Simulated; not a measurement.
# What PBE and CCSD(T) cost for C2H6Cl

C2H6Cl (SMILES CC.[Cl-]) has 9 atoms, and is taken here with a charge of −1 and with spin multiplicity 1. A run at the CCSD(T)/def2-TZVPPD level (227 basis functions) took 58 s, on 4 threads of an Arm Neoverse V1. Every run below took under a minute.

Neighbour distances: C–C 1.52 Å, C–H 1.09 to 1.10 Å. No bond of normal length joins Cl and C2H6, which come within 2.63 Å. Single points, run with an electronic-structure code. Each one ran with 4 threads of an Arm Neoverse V1.

| Method | Basis | Energy (hartree) | Correlation energy (hartree) | HOMO–LUMO gap (eV) | Wall time | Notes |
| --- | --- | --- | --- | --- | --- | --- |
| BLYP-D4 | def2-TZVPPD (227 functions) | −540.09826 | – | – | 1.7 s |  |
| PBE-D4 | def2-TZVPPD (227 functions) | −539.83692 | – | – | 1.6 s |  |
| B97M-V | def2-TZVPPD (227 functions) | −540.02566 | – | – | 6.5 s |  |
| r²SCAN-D4 | def2-TZVPPD (227 functions) | −540.05784 | – | – | 2.9 s |  |
| HF | STO-3G (25 functions) | −532.79062 | – | – | 0.10 s |  |
| B3LYP-D4 | def2-TZVPPD (227 functions) | −540.18030 | – | – | 2.4 s |  |
| PBE0-D4 | def2-TZVPPD (227 functions) | −539.89060 | – | 4.83 | 2.0 s |  |
| ωB97M-V | def2-TZVPPD (227 functions) | −540.06070 | – | – | 6.5 s |  |
| B2PLYP | def2-TZVPPD (227 functions) | −539.93302 | – | – | 4.0 s | 7 frozen orbitals |
| MP2 | def2-QZVPPD (403 functions) | −539.46517 | −0.62078 | – | 15 s | 7 frozen orbitals |
| CCSD(T) | def2-TZVPPD (227 functions) | −539.47666 | −0.64815 | – | 58 s | 7 frozen orbitals |

With matching settings and hardware, ωB97M-V/def2-TZVPPD took about 4.2 times as long as PBE-D4/def2-TZVPPD, B2PLYP/def2-TZVPPD about 2.6 times and CCSD(T)/def2-TZVPPD about 37 times. No ratio to PBE-D4/def2-TZVPPD is drawn for MP2/def2-QZVPPD, since the runs differ in settings.

The CCSD(T)/def2-TZVPPD run was launched with `dft run in.yaml --threads 4 --pin off --events-out ev --progress --plain --max-ram 9574MiB`.

Times are wall-clock times, each measured once on a host shared with other jobs, which makes it rough. The program was a development build of December 2026, and later builds may differ in speed. Unless noted, its times include a search for a lower state from other starts. The results hold for the settings shown, and need not be converged.
